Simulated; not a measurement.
# How long does CCSD(T) take for InBGeNH2?

InBGeNH2 has 6 atoms, and is taken here with a charge of +1 and with spin multiplicity 1. A run at the CCSD(T)/def2-SVP level (96 basis functions) needed 10 s, on 1 thread of an Intel Xeon 6975P-C (Granite Rapids). Every run below took under a minute.

Neighbour distances include: In–Ge 3.22 Å, Ge–N 1.88 Å, B–N 1.27 Å, Ge–H 1.58 Å. Single points, computed with an electronic-structure code. Settings: core potential. Hardware for each run: 1 thread of an Intel Xeon 6975P-C (Granite Rapids).

| Method | Basis | Energy (hartree) | Correlation energy (hartree) | HOMO–LUMO gap (eV) | Wall time | Notes |
| --- | --- | --- | --- | --- | --- | --- |
| PBE0 | def2-TZVPD (202 functions) | −2347.39752 | – | 4.21 | 10 s | also forces |
| MP2 | def2-TZVPP (188 functions) | −2345.50301 | −0.77331 | – | 9.0 s | 15 frozen orbitals |
| CCSD(T) | def2-SVP (96 functions) | −2344.91553 | −0.54619 | – | 10 s | 15 frozen orbitals |

No ratio to PBE0/def2-TZVPD is drawn for MP2/def2-TZVPP or CCSD(T)/def2-SVP, since the runs differ in settings.

The CCSD(T)/def2-SVP run was launched with `dft run input.yaml --threads 1 --pin off --max-ram 2610MiB --events-out events.jsonl --progress --plain --runs-dir runs`.

Times are wall-clock times, each measured once on a host shared with other jobs, which makes it rough. The times of the program are those of a development build of December 2026. Unless noted, its times include a search for a lower state from other starts. The results hold for the settings shown, and need not be converged.
